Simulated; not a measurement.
# C6H5N: results and run times by method

C6H5N has 12 atoms, and is taken here with a charge of +1 and with spin multiplicity 2. A run at the PBE0-D4/def2-SVP level (123 basis functions) needed 1.3 s, on 4 threads of an Intel Xeon 6975P-C (Granite Rapids).

Neighbour distances: C–N 1.15 Å, C–C 1.38 to 1.48 Å, C–H 1.08 to 1.10 Å. Single points, computed with an electronic-structure code. Settings: unrestricted. Each run used 4 threads of an Intel Xeon 6975P-C (Granite Rapids).

| Method | Basis | Energy (hartree) | Wall time | Notes |
| --- | --- | --- | --- | --- |
| LDA | def2-TZVPP | −283.53757 | 2.4 s |  |
| PBE-D4 | def2-TZVPP | −285.77449 | 4.2 s |  |
| r²SCAN-D4 | def2-TZVPP | −285.96427 | 4.4 s |  |
| B3LYP-D4 | def2-TZVPP | −286.14631 | 4.2 s |  |
| PBE0-D4 | def2-SVP (123 functions) | −285.47866 | 1.3 s |  |
| ωB97M-V | def2-TZVPP | −286.01747 | 9.5 s |  |
| B2PLYP | def2-TZVPP | −285.88136 | 6.7 s | 7 frozen orbitals |

No ratio to PBE-D4/def2-TZVPP is drawn for the higher levels, because of different settings or searches for a lower state.

The PBE0-D4/def2-SVP run was launched with `dft run input.yaml --threads 4 --pin off --max-ram 10240MiB --backend cpu --events-out ev --progress --plain --runs-dir out`.

Times are wall-clock times, each measured once on a host shared with other jobs, which makes it rough. The times of the program are those of a development build of December 2026. Unless noted, its times include a search for a lower state from other starts. The results hold for the settings shown, and need not be converged.
